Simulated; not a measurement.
# How long does r²SCAN take for Al2SiH5F?

Al2SiH5F has 9 atoms, and is taken here as neutral and with spin multiplicity 1. A run at the r²SCAN-D4/def2-SVP level (93 basis functions) finished in 4.8 s, on 1 thread of an Intel Xeon at 2.5 GHz (Skylake/Cascade Lake).

Neighbour distances: Al–Si 2.46 to 2.56 Å, Al–Al 2.59 Å, Si–F 1.65 Å, Al–H 1.56 to 1.75 Å. Single points, run with an electronic-structure code. Each one ran with 1 thread of an Intel Xeon at 2.5 GHz (Skylake/Cascade Lake).
- r²SCAN-D4 (def2-SVP, 93 functions; no search from other starts): 4.8 s; energy −876.69008 hartree
- HF (STO-3G, 37 functions): 0.65 s; energy −864.38169 hartree

No cost ratio is given, since the runs differ in settings.

The r²SCAN-D4/def2-SVP run was launched with `dft run input.yaml --threads 1 --pin off --max-ram 2610MiB --events-out events.jsonl --progress --plain --runs-dir runs`.

Times are wall-clock times, each measured once on a host shared with other jobs, which makes it rough. The times of the program are those of a development build of December 2026. Unless noted, its times include a search for a lower state from other starts. Results belong to these settings; their convergence is not shown here.
